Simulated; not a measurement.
# The cost of calculations on C2H7InO3

C2H7InO3 has 13 atoms, and is taken here with a charge of +1 and with spin multiplicity 2. A run at the revPBE0/def2-TZVPD level (313 basis functions) finished in 35 s, on 4 threads of an Intel Xeon Platinum 8488C (Sapphire Rapids).

Neighbour distances: In–O 1.97 Å, C–O 1.41 Å, O–H 0.96 Å, C–H 1.09 to 1.10 Å. Single points, computed with an electronic-structure code. Settings: unrestricted; core potential. Each run used 4 threads of an Intel Xeon Platinum 8488C (Sapphire Rapids).

| Method | Basis | Energy (hartree) | Wall time | Notes |
| --- | --- | --- | --- | --- |
| PBE | def2-TZVP (247 functions) | −495.69903 | 18 s | also forces |
| revPBE0 | def2-TZVPD (313 functions) | −495.91105 | 35 s |  |

No cost ratio is given, since the runs differ in settings.

The revPBE0/def2-TZVPD run was launched with `dft run in.yaml --threads 4 --pin off --events-out ev --progress --plain --max-ram 11315MiB`.

Times are wall-clock times, each measured once on a host shared with other jobs, which makes it rough. The program was a development build of December 2026, and later builds may differ in speed. Unless noted, its times include a search for a lower state from other starts. The results hold for the settings shown, and need not be converged.
